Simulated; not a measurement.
# InH3S2: results and run times by method

InH3S2 has 6 atoms, and is taken here as neutral and with spin multiplicity 1. A run at the CCSD(T)/def2-TZVPP level (176 basis functions) needed 43 s, on 2 threads of an AMD EPYC 7B13 (Zen 3). Every run below took under a minute.

Neighbour distances: In–S 2.20 to 3.07 Å, In–H 1.68 Å, S–H 1.34 to 1.35 Å. Single points, run with an electronic-structure code. Settings: def2-TZVPP (176 functions); core potential. Each run used 2 threads of an AMD EPYC 7B13 (Zen 3).

| Method | Energy (hartree) | Correlation energy (hartree) | HOMO–LUMO gap (eV) | Wall time | Notes |
| --- | --- | --- | --- | --- | --- |
| PBE-D4 | −988.02907 | – | – | 1.9 s |  |
| r²SCAN-D4 | −988.38348 | – | – | 3.8 s |  |
| B3LYP-D4 | −988.48078 | – | – | 2.9 s |  |
| PBE0-D4 | −988.08938 | – | 4.89 | 3.2 s |  |
| ωB97M-V | −988.25875 | – | – | 7.5 s |  |
| CCSD(T) | −986.76868 | −0.71231 | – | 43 s | 14 frozen orbitals |

At the same numerical settings on the same kind of machine, r²SCAN-D4 took about 2.1 times as long as PBE-D4, ωB97M-V about 4.0 times and CCSD(T) about 23 times.

The CCSD(T) run was launched with `dft run in.yaml --threads 2 --pin off --events-out ev --progress --plain --max-ram 4352MiB`.

Each time is the wall time of a single run on a host shared with other jobs, which makes it rough. The program was a development build of December 2026, and later builds may differ in speed. Unless noted, its times include a search for a lower state from other starts. Results belong to these settings; their convergence is not shown here.
